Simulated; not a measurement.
# HfHOIF2 at 11 levels of theory: results, times and hardware

HfHOIF2 (SMILES [OH][Hf]([F])([F])[I]) has 6 atoms, and is taken here as neutral and with spin multiplicity 1. A run at the CCSD(T)/def2-TZVPP level (213 basis functions) took 78 s, on 4 threads of an AMD EPYC 9R45 (Zen 5). Every run below took under five minutes.

Neighbour distances: Hf–I 2.73 Å, Hf–F 1.90 Å, Hf–O 1.89 Å, O–H 0.95 Å. Single points, run with an electronic-structure code. Settings: core potential. Each one ran with 4 threads of an AMD EPYC 9R45 (Zen 5).

| Method | Basis | Energy (hartree) | Correlation energy (hartree) | HOMO–LUMO gap (eV) | Dipole (D) | Wall time | Notes |
| --- | --- | --- | --- | --- | --- | --- | --- |
| LDA | def2-TZVPP (213 functions) | −619.36511 | – | 4.95 | – | 0.55 s |  |
| BLYP-D4 | def2-TZVPP (213 functions) | −621.60780 | – | 4.97 | – | 0.85 s |  |
| B97M-V | def2-TZVPP (213 functions) | −621.58895 | – | 5.58 | – | 3.1 s |  |
| r²SCAN-D4 | def2-TZVPP (213 functions) | −621.72133 | – | 5.57 | 2.76 | 1.8 s | also forces |
| HSE06-D4 | def2-TZVPP (213 functions) | −621.41157 | – | 6.26 | – | 1.2 s |  |
| PBE0-D4 | def2-TZVPP (213 functions) | −621.42572 | – | 7.03 | – | 1.1 s |  |
| r²SCANh-D4 | def2-TZVPP (213 functions) | −621.67573 | – | 6.28 | – | 1.9 s |  |
| B2PLYP | def2-TZVPP (213 functions) | −621.27784 | – | – | – | 2.1 s | 7 frozen orbitals |
| MP2 | def2-QZVPP (364 functions) | −620.78205 | −1.84213 | – | – | 4.3 s | 7 frozen orbitals |
| RPA@PBE | def2-TZVPP (213 functions) | −621.01344 | −2.17038 | – | – | 2.0 s | 7 frozen orbitals |
| CCSD(T) | def2-TZVPP (213 functions) | −620.48839 | −1.56329 | – | – | 78 s | 7 frozen orbitals |

With matching settings and hardware, B2PLYP/def2-TZVPP took about 0.68 times as long as B97M-V/def2-TZVPP, RPA@PBE/def2-TZVPP about 0.63 times and CCSD(T)/def2-TZVPP about 25 times. A ratio under one can come from fewer iterations or a quieter host. No ratio to B97M-V/def2-TZVPP is drawn for MP2/def2-QZVPP, since the runs differ in settings.

The CCSD(T)/def2-TZVPP run was launched with `dft run in.yaml --threads 4 --pin off --events-out ev --progress --plain --max-ram 10444MiB`.

Each time is the wall time of a single run on a host shared with other jobs, which makes it rough. The program was a development build of December 2026, and later builds may differ in speed. Unless noted, its times include a search for a lower state from other starts. The results hold for the settings shown, and need not be converged.
